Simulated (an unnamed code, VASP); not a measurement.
# How long does r²SCAN take for Pb2Sb3P?

The system is a crystal of composition Pb2Sb3P. A relaxation of cell and atoms at the r²SCAN+rVV10 level (6 atoms, 6×6×6 k mesh) took 3.3 min in the unnamed code, on 2 threads of an Arm Neoverse V1.

Starting cell: 6 atoms, space group Immm, edges of 7.315 Å, angles of 145.4°, 131.6° and 60.8°, 27.44 Å³ per atom. Relaxation of cell and atoms, computed with the unnamed code. Further output: fields on a grid. Settings: plane waves to 500 eV with PAW; a 6×6×6 k mesh; no spin polarisation. r²SCAN+rVV10 took 3.3 min on 2 threads of an Arm Neoverse V1. Result: relaxed volume 27.79 Å³/atom, no gap.

Another cell: 6 atoms, edges of 7.361, 7.409 and 7.288 Å, angles of 144.9°, 130.4° and 63.5°, 28.49 Å³ per atom. Single point with forces and stress, computed with VASP 6.6.1. Settings: plane waves to 500 eV with PAW (P, Pb_d, Sb); a 6×6×6 k mesh; no spin polarisation; PBEsol. Result: no gap, pressure 0.0 GPa, largest force 0.033 eV/Å.

The r²SCAN+rVV10 run was launched with `dft run input.yaml --threads 2 --pin off --max-ram 2211MiB --backend cpu --events-out ev --progress --plain --runs-dir out`.

Times are wall-clock times, each measured once on a shared host, where other jobs can slow it. The times of the unnamed code are those of a development build of December 2026. Results belong to these settings; their convergence is not shown here.
